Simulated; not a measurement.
# How long does r²SCAN take for Zn3S5?

The system is a crystal of composition Zn3S5. A run at the r²SCAN level (8 atoms, 8×8×4 k mesh) needed 2.9 min, on 1 thread of an Intel Xeon at 2.5 GHz (Skylake/Cascade Lake).

Cell: 8 atoms, space group C2, edges of 3.880, 3.880 and 10.855 Å, angles of 92.6°, 92.6° and 85.1°, 20.31 Å³ per atom. Single points with forces and stress, run with an electronic-structure code. Settings: an 8×8×4 k mesh; no spin polarisation. Hardware for each run: 1 thread of an Intel Xeon at 2.5 GHz (Skylake/Cascade Lake).

| Method | Basis | Gap (eV) | Pressure (GPa) | Largest force (eV/Å) | Wall time | Notes |
| --- | --- | --- | --- | --- | --- | --- |
| PBE | PAW, 420 eV | none | 0.0 | 0.008 | 9.5 min | also bands on a path, DOS, Bader charges, populations and fields on a grid |
| r²SCAN | PAW, 500 eV | none | −1.9 | 0.133 | 2.9 min |  |

No cost ratio is given, since the runs differ in settings.

The r²SCAN run was launched with `dft run input.yaml --threads 1 --pin off --max-ram 2560MiB --backend cpu --events-out ev --progress --plain --runs-dir out`.

Each time is the wall time of a single run on a host shared with other jobs, which makes it rough. The program was a development build of December 2026, and later builds may differ in speed. Results belong to these settings; their convergence is not shown here.
